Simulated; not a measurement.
# Timings for Sn5Ge11: PBEsol and HSE06

The system is a periodic cell of composition Sn5Ge11. A run at the HSE06+SOC level (64 atoms, 1×1×1 k mesh) finished in 17 min, on one NVIDIA GB300 GPU and 8 threads of an Arm Neoverse V2.

Cell: 64 atoms, space group P1, edges of 11.896 Å, angles of 90°, 26.30 Å³ per atom. Single point with forces, populations and analysis of states, run with an electronic-structure code. Settings: plane waves to 420 eV with PAW; a 1×1×1 k mesh; noncollinear spin. HSE06+SOC took 17 min on one NVIDIA GB300 GPU and 8 threads of an Arm Neoverse V2. Result: largest force 0.263 eV/Å.

At one k point in this cell, the results of HSE06+SOC may be off.

Starting cell: 64 atoms, space group P1, edges of 11.887 Å, angles of 90°, 26.24 Å³ per atom. Relaxation of the atoms and part of the cell, computed with an electronic-structure code. Further output: populations. Settings: plane waves to 420 eV with PAW; a 1×1×1 shifted k mesh; no spin polarisation; symmetry off. PBEsol took 13 s on one NVIDIA GB300 GPU and 8 threads of an Arm Neoverse V2. Result: relaxed volume 26.30 Å³/atom, gap 0.22 eV.

The HSE06+SOC run was launched with `dft run in.yaml --threads 8 --pin off --max-ram 118750MiB --runs-dir r --events-out ev --progress --plain --backend cuda --devices 0,`.

Each time is the wall time of a single run on a host shared with other jobs, which makes it rough. Other jobs may have used the GPU too. The times of the program are those of a development build of December 2026. With spin, its times can include a search for a lower state. Gaps are read on the k mesh, which can miss the band edges. Results belong to these settings; their convergence is not shown here.
